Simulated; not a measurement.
# The cost of calculations on Ga2PH

Ga2PH has 4 atoms, and is taken here as neutral and with spin multiplicity 1. A run at the CCSD(T)/cc-pVDZ level (77 basis functions) finished in 46 s, on 1 thread of an Intel Xeon Platinum 8375C (Ice Lake). Every run below took under five minutes.

Neighbour distances: Ga–Ga 2.63 Å, Ga–P 2.36 Å, Ga–H 1.85 Å. Single points, computed with an electronic-structure code. Settings: cc-pVDZ (77 functions). Each run used 1 thread of an Intel Xeon Platinum 8375C (Ice Lake).

| Method | Energy (hartree) | Correlation energy (hartree) | Dipole (D) | Wall time | Notes |
| --- | --- | --- | --- | --- | --- |
| PBE | −4190.78245 | – | – | 37 s | unrestricted |
| r²SCAN | −4191.46303 | – | 1.82 | 86 s | unrestricted; also forces |
| HF | −4187.69365 | – | – | 34 s | unrestricted |
| B3LYP | −4191.64154 | – | – | 53 s | unrestricted |
| r²SCANh | −4191.43974 | – | – | 1.9 min | unrestricted |
| ωB97X-V | −4191.08764 | – | – | 54 s | unrestricted |
| B2PLYP | −4190.54741 | – | – | 49 s | 33 frozen orbitals; unrestricted |
| MP2 | −4187.86706 | −0.17359 | – | 56 s | 33 frozen orbitals; unrestricted; density fitting; also forces |
| RPA@PBE | −4188.02490 | −0.39868 | – | 49 s | 33 frozen orbitals; unrestricted |
| MRCISD+Q(8,8) | −4187.92534 | – | – | 42 s | frozen core |
| CCSD(T) | −4187.93093 | −0.23745 | – | 46 s | 33 frozen orbitals; unrestricted; no search from other starts; density fitting; also forces |

No ratio to PBE is drawn for the higher levels, because of different settings or searches for a lower state. ⟨S²⟩ of the unrestricted determinant reaches 1.25, against 0.00 for a pure spin state. The T1 diagnostic reaches 0.049, so coupled cluster is less dependable here than usual.

The CCSD(T) run was launched with `dft run in.yaml --threads 1 --pin off --events-out ev --progress --plain --max-ram 2393MiB`.

Times are wall-clock times, each measured once on a host shared with other jobs, which makes it rough. The times of the program are those of a development build of December 2026. Unless noted, its times include a search for a lower state from other starts. The results hold for the settings shown, and need not be converged.
